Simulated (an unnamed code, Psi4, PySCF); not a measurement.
# What PBE and CCSDT(Q) cost for OF2

OF2 has 3 atoms, and is taken here as neutral and with spin multiplicity 1. A run at the CCSDT(Q)/cc-pVTZ level (90 basis functions) took 52 s in the unnamed code, on one NVIDIA H100 GPU and 5 threads of an AMD EPYC 7R13 (Zen 3).

Neighbour distances: O–F 1.42 Å. Single points, run with the unnamed code.

| Method | Basis | Energy (hartree) | Correlation energy (hartree) | Wall time | Hardware | Notes |
| --- | --- | --- | --- | --- | --- | --- |
| LDA | cc-pVQZ (165 functions) | −273.01353 | – | 1.3 s | 1 × NVIDIA H100 + 5 threads, AMD EPYC 7R13 (Zen 3) | unrestricted |
| PBE | cc-pVQZ (165 functions) | −274.55351 | – | 1.3 s | 1 × NVIDIA H100 + 5 threads, AMD EPYC 7R13 (Zen 3) | unrestricted |
| r²SCAN | cc-pVQZ (165 functions) | −274.68008 | – | 1.7 s | 1 × NVIDIA H100 + 5 threads, AMD EPYC 7R13 (Zen 3) | unrestricted |
| HF | cc-pVQZ (165 functions) | −273.57754 | – | 9.0 s | 1 thread, AMD EPYC 7R13 (Zen 3) | unrestricted |
| B3LYP | cc-pVQZ (165 functions) | −274.79292 | – | 1.4 s | 1 × NVIDIA H100 + 5 threads, AMD EPYC 7R13 (Zen 3) | unrestricted |
| PBE0 | cc-pVQZ (165 functions) | −274.52250 | – | 1.4 s | 1 × NVIDIA H100 + 5 threads, AMD EPYC 7R13 (Zen 3) | unrestricted |
| ωB97M-V | cc-pVQZ (165 functions) | −274.72441 | – | 1.5 s | 1 × NVIDIA H100 + 5 threads, AMD EPYC 7R13 (Zen 3) | unrestricted |
| B2PLYP | cc-pVQZ (165 functions) | −274.65896 | – | 1.6 s | 1 × NVIDIA H100 + 5 threads, AMD EPYC 7R13 (Zen 3) | 3 frozen orbitals; unrestricted |
| RPA@PBE | cc-pVQZ (165 functions) | −274.78762 | −1.26339 | 2.1 s | 1 × NVIDIA H100 + 5 threads, AMD EPYC 7R13 (Zen 3) | 3 frozen orbitals; unrestricted |
| CCSD(T) | cc-pVQZ (165 functions) | −274.43438 | −0.85683 | 3.5 s | 1 × NVIDIA H100 + 5 threads, AMD EPYC 7R13 (Zen 3) | 3 frozen orbitals; unrestricted |
| CCSDT(Q) | cc-pVTZ (90 functions) | −274.35186 | −0.79651 | 52 s | 1 × NVIDIA H100 + 5 threads, AMD EPYC 7R13 (Zen 3) | 3 frozen orbitals; unrestricted |
| CCSDTQ | 6-31G (27 functions) | −273.79705 | −0.41389 | 80 s | 1 × NVIDIA H100 + 5 threads, AMD EPYC 7R13 (Zen 3) | 3 frozen orbitals; unrestricted |
| full CI | STO-3G (15 functions) | −269.92410 | – | 0.24 s | 1 thread, AMD EPYC 7R13 (Zen 3) | 3 frozen orbitals |

No ratio to PBE/cc-pVQZ is drawn for the higher levels, because of different hardware or settings or searches for a lower state. Some correlated runs don't start from the lowest Hartree–Fock determinant. ⟨S²⟩ of the unrestricted determinant reaches 0.24, against 0.00 for a pure spin state. The T1 diagnostic reaches 0.048, so coupled cluster is less dependable here than usual.

Neighbour distances at the start: O–F 1.38 Å. Geometry optimisations, computed with the unnamed code.

| Method | Basis | Energy (hartree) | Correlation energy (hartree) | Dipole (D) | Wall time | Hardware | Notes |
| --- | --- | --- | --- | --- | --- | --- | --- |
| PBE-D4 | def2-TZVPP (93 functions) | −274.54617 | – | 0.27 | 6.2 s | 2 threads, Intel Xeon Platinum 8175M (Skylake) |  |
| r²SCAN-D4 | def2-TZVPP (93 functions) | −274.67321 | – | 0.29 | 7.1 s | 2 threads, Intel Xeon Platinum 8175M (Skylake) |  |
| B3LYP-D4 | def2-TZVPP (93 functions) | −274.78653 | – | 0.31 | 5.4 s | 2 threads, Intel Xeon Platinum 8175M (Skylake) |  |
| B2PLYP | def2-TZVPP (93 functions) | −274.63206 | – | – | 19 s | 2 threads, Intel Xeon Platinum 8175M (Skylake) | 3 frozen orbitals |
| MP2 | def2-TZVPP (93 functions) | −274.32808 | −0.75317 | – | 15 s | 1 thread, Arm Neoverse N1 | 3 frozen orbitals |
| CCSD(T) | cc-pV(T+d)Z | −274.34928 | −0.79251 | – | 1.7 min | 4 threads, AMD EPYC (Zen 3) | 3 frozen orbitals |

No ratio to PBE-D4/def2-TZVPP is drawn for the higher levels, because of different hardware or settings or possibly different numbers of steps.

Neighbour distances: O–F 1.38 Å. Single points, run with Psi4 1.11. Settings: cc-pVTZ (90 functions).

| Method | Energy (hartree) | Correlation energy (hartree) | HOMO–LUMO gap (eV) | Dipole (D) | Notes |
| --- | --- | --- | --- | --- | --- |
| BLYP | −274.76761 | – | 3.88 | 0.22 |  |
| M06-L | −274.71476 | – | 4.68 | 0.25 |  |
| HSE06 | −274.52593 | – | 6.93 | 0.26 |  |
| B2PLYP | −274.61552 | – | – | – | 3 frozen orbitals; density fitting for correlation |
| MP2 | −274.31660 | −0.75437 | – | – | 3 frozen orbitals |
| MP3 | −274.31153 | −0.74930 | – | – | 3 frozen orbitals |
| CCSD(T) | −274.34827 | −0.78604 | – | – | 3 frozen orbitals |

MP2 gives 96 % of the correlation energy of CCSD(T).

The geometry is the same as just above. Single points, computed with PySCF 2.14.0. Settings: cc-pVTZ (90 functions).

| Method | Energy (hartree) | Correlation energy (hartree) | HOMO–LUMO gap (eV) | Dipole (D) | Notes |
| --- | --- | --- | --- | --- | --- |
| PBE | −274.52539 | – | 3.84 | 0.20 |  |
| r²SCAN | −274.65681 | – | 4.64 | 0.25 |  |
| HF | −273.56223 | – | 19.71 | 0.38 |  |
| B3LYP | −274.76774 | – | 6.99 | 0.26 |  |
| B2PLYP | −274.61552 | – | – | – | 3 frozen orbitals |
| CCSD(T) | −274.34827 | −0.78604 | – | – | 3 frozen orbitals |

The CCSDT(Q)/cc-pVTZ run was launched with `dft run in.yaml --threads 5 --pin off --events-out ev --progress --plain --max-ram 130560MiB --backend cuda --devices 0, --max-vram 75GiB`.

Times are wall-clock times, each measured once on a shared host, where other jobs can slow it. The unnamed code was a development build of December 2026, and later builds may differ in speed. Unless noted, its times include a search for a lower state from other starts. Results belong to these settings; their convergence is not shown here.
